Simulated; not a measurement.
# CH8AlClN2 at 2 levels of theory: results, times and hardware

CH8AlClN2 has 13 atoms, and is taken here as neutral and with spin multiplicity 1. A geometry optimisation at the B3LYP-D4/def2-SVP level (118 basis functions) finished in 37 s, on 2 threads of an AMD EPYC 9R14 (Zen 4). Every run below took under a minute.

Neighbour distances at the start: Al–Cl 2.20 Å, Al–N 1.76 to 1.77 Å, N–H 1.01 Å, C–H 1.09 to 1.10 Å. No bond of normal length joins AlN2H4Cl and CH4, which come within 2.64 Å. Geometry optimisation, run with an electronic-structure code. Settings: def2-SVP (118 functions). B3LYP-D4 took 37 s on 2 threads of an AMD EPYC 9R14 (Zen 4). Result: energy −854.92325 hartree, dipole 2.61 D.

Neighbour distances at the start: Al–Cl 2.20 Å, Al–N 1.78 Å, N–H 1.02 Å, C–H 1.09 to 1.11 Å. No bond of normal length joins AlN2H4Cl and CH4, which come within 2.64 Å. Geometry optimisation, run with an electronic-structure code. Settings: def2-SVP (118 functions). PBE-D4 took 47 s on 2 threads of an Intel Xeon 6975P-C (Granite Rapids). Result: energy −854.34478 hartree, dipole 2.64 D.

The B3LYP-D4 run was launched with `dft run input.yaml --threads 2 --pin off --max-ram 3072MiB --backend cpu --events-out ev --progress --plain --runs-dir out`.

Each time is the wall time of a single run on a shared host, where other jobs can slow it. The program was a development build of December 2026, and later builds may differ in speed. Unless noted, its times include a search for a lower state from other starts. Results belong to these settings; their convergence is not shown here.
